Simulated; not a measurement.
# What revPBE0 and r²SCAN50 cost for C2H3Cl2Ga

C2H3Cl2Ga has 8 atoms, and is taken here with a charge of −1 and with spin multiplicity 2. A run at the r²SCAN50-D3(BJ)/ANO-RCC-VTZP level (213 basis functions) finished in 38 s, on 4 threads of an Arm Neoverse V2. Every run below took under a minute.

Neighbour distances: Ga–Cl 2.28 to 2.53 Å, Ga–C 1.86 Å, C–C 1.06 Å, C–H 0.89 Å. No bond of normal length joins C2HCl2Ga, H and H, which come within 1.34 Å. The geometry need not be a minimum. Single point with forces, computed with an electronic-structure code. Settings: ANO-RCC-VTZP (213 functions); restricted open-shell. r²SCAN50-D3(BJ) took 38 s on 4 threads of an Arm Neoverse V2. Result: energy −2944.85665 hartree.

Another geometry was used too. Neighbour distances: Ga–Cl 2.14 Å, Ga–C 2.06 Å, C–C 1.31 Å, C–H 0.88 to 1.28 Å. The geometry need not be a minimum. Single point with forces, computed with an electronic-structure code. Settings: 6-31G* (102 functions); unrestricted; density fitting. revPBE0-D3(BJ)-ATM took 2.8 s on 4 threads of an Arm Neoverse V2. Result: energy −2922.61370 hartree.

The r²SCAN50-D3(BJ)/ANO-RCC-VTZP run was launched with `dft run in.yaml --threads 4 --pin off --events-out ev --progress --plain --max-ram 10444MiB`.

Each time is the wall time of a single run on a shared host, where other jobs can slow it. The program was a development build of December 2026, and later builds may differ in speed. Unless noted, its times include a search for a lower state from other starts. The results hold for the settings shown, and need not be converged.
